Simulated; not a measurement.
# How long does r²SCAN take for NbPd4?

The system is a crystal of composition NbPd4. A relaxation of cell and atoms at the r²SCAN level (5 atoms, 11×11×11 k mesh) took 3.6 min, on 2 threads of an Arm Neoverse V2. Every run below took under five minutes.

Starting cell: 5 atoms, space group R-3m, edges of 11.611 Å, angles of 14°, 16.00 Å³ per atom. Relaxations of cell and atoms, computed with an electronic-structure code. Settings: an 11×11×11 k mesh; no spin polarisation. Hardware for each run: 2 threads of an Arm Neoverse V2.

| Method | Basis | Relaxed volume (Å³/atom) | Gap (eV) | Wall time | Notes |
| --- | --- | --- | --- | --- | --- |
| PBE | PAW, 420 eV | 15.83 | none | 66 s |  |
| PBEsol | PAW, 420 eV | 15.08 | none | 77 s |  |
| r²SCAN | PAW, 500 eV | 15.47 | none | 3.6 min | also fields on a grid |

No ratio to PBE is drawn for r²SCAN, since the runs differ in settings.

The r²SCAN run was launched with `dft run input.yaml --threads 2 --pin off --max-ram 5632MiB --backend cpu --events-out ev --progress --plain --runs-dir out`.

Each time is the wall time of a single run on a host shared with other jobs, which makes it rough. The times of the program are those of a development build of December 2026. The results hold for the settings shown, and need not be converged.
